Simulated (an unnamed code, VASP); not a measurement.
# What PBE and G₀W₀@PBE cost for SiTe2

The system is a crystal of composition SiTe2. A run at the G₀W₀@PBE level (3 atoms, 3×3×2 k mesh) needed 1.8 min in the unnamed code, on 4 threads of an Intel Xeon at 2.5 GHz (Skylake/Cascade Lake).

Cell: 3 atoms, space group P-3m1, edges of 3.800, 3.800 and 7.079 Å, angles of 90°, 90° and 120°, 29.52 Å³ per atom. Single points, run with the unnamed code. Settings: no spin polarisation.

| Method | Basis | k mesh | Gap (eV) | Pressure (GPa) | Largest force (eV/Å) | Wall time | Hardware | Notes |
| --- | --- | --- | --- | --- | --- | --- | --- | --- |
| PBE | PAW, 420 eV | 6×6×4 | none | 0.6 | 0.193 | 4.5 s | 1 thread, Intel Xeon Platinum 8259CL (Cascade Lake) | also forces and stress |
| r²SCAN | PAW, 500 eV | 8×8×4 | none | 0.0 | 0.058 | 6.9 s | 1 thread, Intel Xeon at 2.3 GHz | also forces and stress |
| HF | PAW, 420 eV | 4×4×2 | 4.23 | 1.5 | 1.043 | 17 s | 1 × NVIDIA H100 + 2 threads, AMD EPYC 7R13 (Zen 3) | also forces and stress |
| B3LYP | PAW, 420 eV | 4×4×2 | none | 2.8 | 0.053 | 12 s | 1 × NVIDIA H100 + 2 threads, AMD EPYC 7R13 (Zen 3) | also forces and stress |
| HSE06 | PAW, 420 eV | 4×4×2 | none | −0.7 | 0.237 | 27 s | 1 × NVIDIA H100 + 2 threads, AMD EPYC 7R13 (Zen 3) | also forces, stress and bands on a path |
| PBE0 | PAW, 420 eV | 4×4×2 | none | −0.8 | 0.278 | 20 s | 2 threads, Arm Neoverse V2 | also forces and stress |
| G₀W₀@PBE | PAW, 500 eV | 3×3×2 | 0.24 | – | – | 1.8 min | 4 threads, Intel Xeon at 2.5 GHz (Skylake/Cascade Lake) | 332 empty bands; screening to 220 eV; contour deformation |

No ratio to PBE is drawn for the higher levels, since the runs differ in hardware and settings. The 0.24 eV of G₀W₀@PBE is a quasiparticle gap; its starting point has 0.09 eV.

The starting cell is the same as above. Relaxations of cell and atoms, computed with VASP 6.6.1. Settings: plane waves to 600 eV with PAW (Si, Te); an 8×8×4 k mesh; no spin polarisation. Each run used 1 MPI rank on an Intel Xeon 6975P-C (Granite Rapids).

| Method | Relaxed volume (Å³/atom) | Gap (eV) |
| --- | --- | --- |
| LDA | 26.05 | none |
| r²SCAN | 29.31 | none |

The cell relaxes to 29.31 Å³ per atom with r²SCAN, against 26.05 with LDA.

The starting cell is the same as at the start above. Relaxations of cell and atoms, computed with the unnamed code. Further output: fields on a grid. Settings: plane waves to 420 eV with PAW; no spin polarisation.

| Method | k mesh | Relaxed volume (Å³/atom) | Gap (eV) | Wall time | Hardware |
| --- | --- | --- | --- | --- | --- |
| LDA | 8×8×4 | 26.09 | none | 33 s | 2 threads, Intel Xeon at 2.5 GHz (Skylake/Cascade Lake) |
| HSE06 | 6×6×2 | 30.20 | none | 2.3 min | 1 × NVIDIA H100 + 2 threads, AMD EPYC 7R13 (Zen 3) |

No cost ratio is given, since the runs differ in hardware and settings.

The G₀W₀@PBE run was launched with `dft run input.yaml --threads 4 --pin off --max-ram 14336MiB --backend cpu --events-out ev --progress --plain --runs-dir out`.

Times are wall-clock times, each measured once on a host shared with other jobs, which makes it rough. Other jobs may have used the GPU too. The unnamed code was a development build of December 2026, and later builds may differ in speed. Gaps are read on the k mesh, which can miss the band edges. The 4×4×2 mesh is coarse, and a denser one would cost more. The results hold for the settings shown, and need not be converged.
